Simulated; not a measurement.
GdCo2B2: results and run times by method

The system is a crystal of composition GdCo2B2. A run at the HSE06 level (5 atoms, 8×8×8 k mesh) needed 8.7 min, on 4 threads of an Arm Neoverse V2, building on an earlier run. Every run below took under ten minutes.

Starting cell: 5 atoms, space group I4/mmm, edges of 5.428 Å, angles of 141.7°, 141.7° and 55.2°, 12.18 Å³ per atom. Relaxations at fixed volume, run with an electronic-structure code. Further output: populations. Settings: a 10×10×10 k mesh; spin-polarised; started from an earlier run. Hardware for each run: 8 threads of an Arm Neoverse V1.

Method    Basis        Gap (eV)  Net moment (μB)  Wall time  Notes
BLYP+U    PAW, 420 eV  none      7.10             17 s       U = 6 eV on Gd
r²SCAN+U  PAW, 500 eV  none      7.17             53 s       U = 4 eV on Gd

No ratio is drawn from the two times, since the runs differ in settings.

Another cell: 5 atoms, space group I4/mmm, edges of 5.430 Å, angles of 141.7°, 141.7° and 55.2°, 12.18 Å³ per atom. Single points with forces, stress and populations, run with an electronic-structure code. Settings: plane waves to 420 eV with PAW. Each one ran with 4 threads of an Arm Neoverse V2.

Method  k mesh    Gap (eV)  Pressure (GPa)  Largest force (eV/Å)  Net moment (μB)  Wall time  Notes
PBE+U   10×10×10  none      4.4             0.622                 –                19 s       U = 6 eV on Gd; no spin polarisation
HSE06   8×8×8     none      −5.6            0.866                 6.89             8.7 min    spin-polarised; started from an earlier run; also fields on a grid

No cost ratio is given, since the runs differ in settings. The forces show that the atoms are well away from equilibrium.

The HSE06 run was launched with:
    dft run input.yaml --threads 4 --pin off --max-ram 8192MiB --backend cpu --events-out ev --progress --plain --runs-dir out

Times are wall-clock times, each measured once on a host shared with other jobs, which makes it rough. The program was a development build of December 2026, and later builds may differ in speed. With spin, its times can include a search for a lower state. The results hold for the settings shown, and need not be converged.
